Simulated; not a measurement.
The cost of calculations on In2H4Cl2

In2H4Cl2 has 8 atoms, and is taken here as neutral and with spin multiplicity 1. A run at the CCSD(T)/def2-SVP level (108 basis functions) finished in 25 s, on 2 threads of an Arm Neoverse N1. Every run below took under a minute.

Neighbour distances: In–In 3.23 Å, In–Cl 2.35 to 2.60 Å, In–H 1.70 to 1.98 Å. Single points, run with an electronic-structure code. Settings: core potential. Each one ran with 2 threads of an Arm Neoverse N1.

Method   Basis                       Energy (hartree)  Correlation energy (hartree)  Wall time  Notes
MP2      def2-TZVPP (240 functions)  −1300.84336       −0.97415                      14 s       18 frozen orbitals
CCSD(T)  def2-SVP (108 functions)    −1300.06514       −0.52532                      25 s       18 frozen orbitals

No cost ratio is given, since the runs differ in settings.

Another geometry was used too. Neighbour distances: In–In 3.19 Å, In–Cl 2.26 to 2.51 Å, In–H 1.69 to 2.08 Å. Single point, computed with an electronic-structure code. Settings: def2-SVP (108 functions); no search from other starts; core potential. r²SCAN-D4 took 4.5 s on 2 threads of an Arm Neoverse N1. Result: energy −1302.93485 hartree, HOMO–LUMO gap 5.36 eV.

The CCSD(T)/def2-SVP run was launched with:
    dft run input.yaml --threads 2 --pin off --max-ram 5220MiB --events-out events.jsonl --progress --plain --runs-dir runs

Each time is the wall time of a single run on a shared host, where other jobs can slow it. The program was a development build of December 2026, and later builds may differ in speed. Unless noted, its times include a search for a lower state from other starts. Results belong to these settings; their convergence is not shown here.
